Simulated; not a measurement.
# The cost of calculations on C2H6ClFSSi2

C2H6ClFSSi2 (SMILES C=C[SiH](F)S[SiH2]Cl) has 13 atoms, and is taken here as neutral and with spin multiplicity 1. A run at the CCSD(T)/def2-TZVPP level (345 basis functions) finished in 14 s, on one NVIDIA H100 GPU and 2 threads of an AMD EPYC 7R13 (Zen 3). Every run below took under a minute.

Neighbour distances include: Si–Cl 2.05 Å, Si–S 2.13 Å, Si–F 1.60 Å, Si–C 1.84 Å. Single points, computed with an electronic-structure code. Each run used one NVIDIA H100 GPU and 2 threads of an AMD EPYC 7R13 (Zen 3).

| Method | Basis | Energy (hartree) | Correlation energy (hartree) | HOMO–LUMO gap (eV) | Dipole (D) | Wall time | Notes |
| --- | --- | --- | --- | --- | --- | --- | --- |
| PBE-D4 | def2-TZVPP (345 functions) | −1616.47315 | – | 4.77 | 1.15 | 5.5 s | also forces |
| r²SCAN-D4 | def2-TZVPP (345 functions) | −1617.13331 | – | 5.24 | 1.21 | 5.5 s | also forces |
| B3LYP-D4 | def2-TZVPP (345 functions) | −1617.42537 | – | 6.47 | 1.17 | 7.5 s | also forces |
| PBE0-D4 | def2-TZVPP (345 functions) | −1616.61102 | – | 6.93 | – | 5.5 s |  |
| ωB97X-V | def2-TZVPP (345 functions) | −1617.05073 | – | 11.44 | – | 4.6 s |  |
| B2PLYP | def2-TZVPP (345 functions) | −1616.70336 | – | – | – | 4.2 s | 23 frozen orbitals |
| MP2 | def2-QZVPP (631 functions) | −1615.17945 | −1.27235 | – | – | 6.5 s | 23 frozen orbitals |
| CCSD(T) | def2-TZVPP (345 functions) | −1615.14995 | −1.29307 | – | – | 14 s | 23 frozen orbitals |

No ratio to PBE-D4/def2-TZVPP is drawn for the higher levels, because of different settings or a GPU on a shared host.

The CCSD(T)/def2-TZVPP run was launched with `dft run in.yaml --threads 2 --pin off --events-out ev --progress --plain --max-ram 22528MiB --backend cuda --devices 0, --max-vram 18GiB`.

Each time is the wall time of a single run on a shared host, where other jobs can slow it. Other jobs may have used the GPU too. The times of the program are those of a development build of December 2026. Unless noted, its times include a search for a lower state from other starts. The results hold for the settings shown, and need not be converged.
